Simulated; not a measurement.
# The cost of calculations on C6H4

C6H4 has 10 atoms, and is taken here with a charge of −1 and with spin multiplicity 2. A run at the PBE0-D4/def2-TZVPD level (258 basis functions) took 14 s, on 4 threads of an Arm Neoverse N1. Every run below took under a minute.

Neighbour distances: C–C 1.35 to 1.57 Å, C–H 1.09 to 1.10 Å. Single points, run with an electronic-structure code. Settings: def2-TZVPD (258 functions); unrestricted; no search from other starts. Each run used 4 threads of an Arm Neoverse N1.

| Method | Energy (hartree) | Wall time | Notes |
| --- | --- | --- | --- |
| PBE-D4 | −230.66756 | 21 s | started from an earlier run |
| r²SCAN-D4 | −230.81678 | 17 s | started from an earlier run |
| PBE0-D4 | −230.67785 | 14 s |  |

No ratio to PBE-D4 is drawn for r²SCAN-D4 or PBE0-D4, because of different settings or a start from an earlier run. The highest filled level lies above zero in at least one run, where the extra charge is then held only by the finite basis.

The PBE0-D4 run was launched with `dft run in.yaml --threads 4 --pin off --events-out ev --progress --plain --max-ram 8704MiB`.

Each time is the wall time of a single run on a shared host, where other jobs can slow it. The times of the program are those of a development build of December 2026. Results belong to these settings; their convergence is not shown here.
